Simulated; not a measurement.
# How long does PBE0 take for WH6OF2?

WH6OF2 has 10 atoms, and is taken here as neutral and with spin multiplicity 1. A geometry optimisation at the PBE0-D4/def2-SVP level (104 basis functions) finished in 40 s, on 2 threads of an Intel Xeon Platinum 8488C (Sapphire Rapids). Every run below took under a minute.

Neighbour distances at the start: W–F 1.87 to 1.88 Å, W–H 1.65 to 1.68 Å, O–H 0.97 to 0.99 Å. No bond of normal length joins WH4F2 and H2O, which come within 2.12 Å. Geometry optimisation, computed with an electronic-structure code. Settings: def2-SVP (104 functions); core potential. PBE0-D4 took 40 s on 2 threads of an Intel Xeon Platinum 8488C (Sapphire Rapids). Result: energy −345.13884 hartree, dipole 5.47 D.

Neighbour distances at the start: W–F 1.89 to 1.90 Å, W–H 1.68 to 1.72 Å, O–H 0.98 to 1.00 Å. No bond of normal length joins WH4F2 and H2O, which come within 1.86 Å. Geometry optimisation, run with an electronic-structure code. Settings: def2-SVP (104 functions); core potential. PBE took 29 s on 2 threads of an Arm Neoverse V2. Result: energy −345.19426 hartree, dipole 4.47 D.

The PBE0-D4 run was launched with `dft run input.yaml --threads 2 --pin off --max-ram 3072MiB --backend cpu --events-out ev --progress --plain --runs-dir out`.

Times are wall-clock times, each measured once on a shared host, where other jobs can slow it. The times of the program are those of a development build of December 2026. Unless noted, its times include a search for a lower state from other starts. Results belong to these settings; their convergence is not shown here.
